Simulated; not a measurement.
# The cost of calculations on C4H7Cl2F

C4H7Cl2F (SMILES FCC(CCl)CCl) has 14 atoms, and is taken here as neutral and with spin multiplicity 1. A run at the CCSD(T)/def2-SVP level (141 basis functions) finished in 24 s, on 4 threads of an Arm Neoverse V1.

Neighbour distances: C–Cl 1.79 Å, C–F 1.37 Å, C–C 1.52 Å, C–H 1.10 to 1.11 Å. Single points, run with an electronic-structure code. Each one ran with 4 threads of an Arm Neoverse V1.
- MP2 (def2-TZVPP, 337 functions; 15 frozen orbitals): 8.7 s; energy −1175.42656 hartree, correlation energy −1.31591 hartree
- CCSD(T) (def2-SVP, 141 functions; 15 frozen orbitals): 24 s; energy −1174.61248 hartree, correlation energy −1.11519 hartree

No cost ratio is given, since the runs differ in settings.

Another geometry was used too. Neighbour distances: C–Cl 1.78 Å, C–F 1.37 Å, C–C 1.52 to 1.53 Å, C–H 1.09 to 1.10 Å. Single point, computed with an electronic-structure code. Settings: def2-SVP (141 functions); no search from other starts. r²SCAN-D4 took 2.0 s on 4 threads of an Arm Neoverse V1. Result: energy −1176.20463 hartree.

The CCSD(T)/def2-SVP run was launched with `dft run input.yaml --threads 4 --pin off --max-ram 7830MiB --events-out events.jsonl --progress --plain --runs-dir runs`.

Times are wall-clock times, each measured once on a host shared with other jobs, which makes it rough. The times of the program are those of a development build of December 2026. Unless noted, its times include a search for a lower state from other starts. The results hold for the settings shown, and need not be converged.
